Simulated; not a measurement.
# C6H15N: results and run times by method

C6H15N (SMILES CC(C)NC(C)C) has 22 atoms, and is taken here as neutral and with spin multiplicity 3, which need not be its ground state. A run at the ωB97M-V/6-31G level (93 basis functions) took 28 s, on 2 threads of an AMD EPYC 7R13 (Zen 3). Every run below took under a minute.

Neighbour distances: C–N 1.45 to 1.46 Å, C–C 1.52 to 1.53 Å, N–H 1.01 Å, C–H 1.09 to 1.10 Å. Single points, computed with an electronic-structure code. Settings: unrestricted. Each run used 2 threads of an AMD EPYC 7R13 (Zen 3).

| Method | Basis | Energy (hartree) | Dipole (D) | Wall time | Notes |
| --- | --- | --- | --- | --- | --- |
| PBE | 6-31G* (128 functions) | −291.76511 | – | 7.0 s |  |
| ωB97M-V | 6-31G (93 functions) | −291.90948 | 2.85 | 28 s | also forces |

No cost ratio is given, since the runs differ in settings.

The ωB97M-V/6-31G run was launched with `dft run in.yaml --threads 2 --pin off --events-out ev --progress --plain --max-ram 22528MiB --backend cpu`.

Times are wall-clock times, each measured once on a host shared with other jobs, which makes it rough. The times of the program are those of a development build of December 2026. Unless noted, its times include a search for a lower state from other starts. The results hold for the settings shown, and need not be converged.
